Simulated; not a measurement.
# The cost of calculations on C6H7OS

C6H7OS (SMILES COc1cccc[s+]1) has 15 atoms, and is taken here with a charge of +1 and with spin multiplicity 1. A run at the CCSD(T)/def2-SVP level (151 basis functions) took 60 s, on 2 threads of an Intel Xeon at 2.7 GHz.

Neighbour distances: C–S 1.71 to 1.74 Å, C–O 1.30 to 1.44 Å, C–C 1.37 to 1.42 Å, C–H 1.09 to 1.10 Å. Single points, run with an electronic-structure code. Each run used 2 threads of an Intel Xeon at 2.7 GHz.

| Method | Basis | Energy (hartree) | Correlation energy (hartree) | Wall time | Notes |
| --- | --- | --- | --- | --- | --- |
| MP2 | def2-TZVPP (357 functions) | −704.89170 | −1.34745 | 23 s | 12 frozen orbitals |
| CCSD(T) | def2-SVP (151 functions) | −704.25148 | −1.19637 | 60 s | 12 frozen orbitals |

No cost ratio is given, since the runs differ in settings.

Another geometry was used too. Neighbour distances: C–S 1.71 to 1.73 Å, C–O 1.30 to 1.42 Å, C–C 1.36 to 1.41 Å, C–H 1.08 to 1.09 Å. Single point, computed with an electronic-structure code. Settings: def2-SVP (151 functions); no search from other starts. r²SCAN-D4 took 3.3 s on 2 threads of an Intel Xeon at 2.7 GHz. Result: energy −705.44068 hartree.

The CCSD(T)/def2-SVP run was launched with `dft run input.yaml --threads 2 --pin off --max-ram 5220MiB --events-out events.jsonl --progress --plain --runs-dir runs`.

Each time is the wall time of a single run on a host shared with other jobs, which makes it rough. The times of the program are those of a development build of December 2026. Unless noted, its times include a search for a lower state from other starts. The results hold for the settings shown, and need not be converged.
